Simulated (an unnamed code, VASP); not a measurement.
What r²SCAN cost for TbS

The system is a crystal of composition TbS. A run at the r²SCAN+U level (2 atoms, 6×6×5 k mesh) took 19 min in VASP, with 1 MPI rank on an AMD EPYC 7R13 (Zen 3).

Cell: 2 atoms, space group P-6m2, edges of 3.693, 3.693 and 3.604 Å, angles of 90°, 90° and 120°, 21.28 Å³ per atom. Single point with forces, stress and populations, computed with the unnamed code. Settings: plane waves to 420 eV with PAW; a 6×6×5 k mesh; no spin polarisation; LDA. Result: no gap, pressure −3.4 GPa.

The cell is the same as above. Single point with forces, stress and populations, run with VASP 6.6.1. Settings: plane waves to 800 eV with PAW (S, Tb); a 6×6×5 k mesh; spin-polarised. r²SCAN+U (U = 1 eV on Tb) took 19 min with 1 MPI rank on an AMD EPYC 7R13 (Zen 3). Result: no gap, pressure 4.0 GPa, net moment 6.90 μB.

The time of r²SCAN+U includes a first step with PBE, which took 12 min.

Each step of the r²SCAN+U run was launched with:
    mpirun -np 1 vasp_std > vasp.out

Times are wall-clock times, each measured once on a shared host, where other jobs can slow it. The unnamed code was a development build of December 2026. Some runs may not have reached the lowest state. Results belong to these settings; their convergence is not shown here.
